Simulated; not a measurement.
# The cost of calculations on S2F

S2F has 3 atoms, and is taken here as neutral and with spin multiplicity 4, which need not be its ground state. A run at the CCSD(T)/def2-QZVPP level (197 basis functions) took 52 s, on 4 threads of an Arm Neoverse V2. Every run below took under five minutes.

Neighbour distances: S–S 1.88 Å, S–F 1.63 Å. Single points, computed with an electronic-structure code.

| Method | Basis | Energy (hartree) | Correlation energy (hartree) | Wall time | Hardware | Notes |
| --- | --- | --- | --- | --- | --- | --- |
| BLYP | cc-pVDZ (50 functions) | −896.02339 | – | 6.5 s | 1 thread, Arm Neoverse V1 | unrestricted |
| PBE | cc-pVDZ (50 functions) | −895.60300 | – | 6.0 s | 1 thread, Arm Neoverse V1 | unrestricted |
| r²SCAN | cc-pVDZ (50 functions) | −895.93936 | – | 13 s | 1 thread, Arm Neoverse V1 | unrestricted |
| HF | cc-pVDZ (50 functions) | −894.31155 | – | 1.4 s | 1 thread, Arm Neoverse V1 | unrestricted |
| B3LYP | cc-pVDZ (50 functions) | −896.05722 | – | 3.2 s | 1 thread, Arm Neoverse V1 | unrestricted |
| HSE06 | cc-pVDZ (50 functions) | −895.64161 | – | 3.6 s | 1 thread, Arm Neoverse V1 | unrestricted |
| PBE0 | cc-pVDZ (50 functions) | −895.65944 | – | 3.1 s | 1 thread, Arm Neoverse V1 | unrestricted |
| B2PLYP | cc-pVDZ (50 functions) | −895.67322 | – | 4.0 s | 1 thread, Arm Neoverse V1 | 11 frozen orbitals; unrestricted |
| MP2 | cc-pVDZ (50 functions) | −894.73338 | −0.42184 | 2.6 s | 1 thread, Arm Neoverse V1 | no frozen orbitals; unrestricted; also forces |
| RPA@PBE | cc-pVDZ (50 functions) | −894.93614 | −0.66636 | 9.5 s | 1 thread, Arm Neoverse V1 | 11 frozen orbitals; unrestricted |
| MRCISD+Q(13,8) | STO-3G (23 functions) | −884.18578 | – | 3.1 s | 1 thread, Arm Neoverse V1 | frozen core; restricted open-shell |
| CCSD(T) | cc-pVDZ (50 functions) | −894.75996 | −0.44841 | 8.5 s | 1 thread, Arm Neoverse V1 | 11 frozen orbitals; unrestricted |
| CCSD(T) | def2-TZVPP (115 functions) | −895.00994 | −0.60954 | 16 s | 1 × NVIDIA H100 + 2 threads, AMD EPYC 7R13 (Zen 3) | 11 frozen orbitals; unrestricted |
| CCSD(T) | def2-QZVPP (197 functions) | −895.09485 | −0.66420 | 52 s | 4 threads, Arm Neoverse V2 | 11 frozen orbitals; unrestricted |
| CCSDT(Q) | cc-pVDZ (50 functions) | −894.76265 | −0.45109 | 1.9 min | 1 thread, Arm Neoverse V1 | 11 frozen orbitals; unrestricted |
| full CI | STO-3G (23 functions) | −884.18821 | – | 1.8 s | 1 thread, Arm Neoverse V1 | 11 frozen orbitals; restricted open-shell; also forces |

No ratio to PBE/cc-pVDZ is drawn for the higher levels, because of different hardware or settings or searches for a lower state. CCSDT(Q)/cc-pVDZ lies 2.69 millihartree below CCSD(T)/cc-pVDZ.

The CCSD(T)/def2-QZVPP run was launched with `dft run in.yaml --threads 4 --pin off --events-out ev --progress --plain --max-ram 9574MiB`.

Each time is the wall time of a single run on a shared host, where other jobs can slow it. Other jobs may have used the GPU too. The times of the program are those of a development build of December 2026. Unless noted, its times include a search for a lower state from other starts. The results hold for the settings shown, and need not be converged.
